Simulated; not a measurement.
# What PBE and r²SCAN cost for LuSe

The system is a periodic cell of composition LuSe. A run at the r²SCAN level (32 atoms, 3×3×3 k mesh) finished in 28 s, on 8 threads of an Intel Xeon Platinum 8488C (Sapphire Rapids).

Cell: 32 atoms, space group Fm-3m, edges of 9.767 Å, angles of 109.5°, 22.42 Å³ per atom. Single point with forces and stress, computed with an electronic-structure code. Settings: plane waves to 420 eV with PAW; a 3×3×3 k mesh; no spin polarisation. PBE took 25 s on 8 threads of an Arm Neoverse V1. Result: no gap, pressure 0.0 GPa.

Another cell: 32 atoms, space group Fm-3m, edges of 9.710 Å, angles of 109.5°, 22.02 Å³ per atom. Single point with forces and stress, run with an electronic-structure code. Settings: plane waves to 500 eV with PAW; a 3×3×3 k mesh; no spin polarisation. r²SCAN took 28 s on 8 threads of an Intel Xeon Platinum 8488C (Sapphire Rapids). Result: no gap, pressure 0.1 GPa.

The r²SCAN run was launched with `dft run input.yaml --threads 8 --pin off --max-ram 14336MiB --backend cpu --events-out ev --progress --plain --runs-dir out`.

Times are wall-clock times, each measured once on a shared host, where other jobs can slow it. The program was a development build of December 2026, and later builds may differ in speed. Results belong to these settings; their convergence is not shown here.
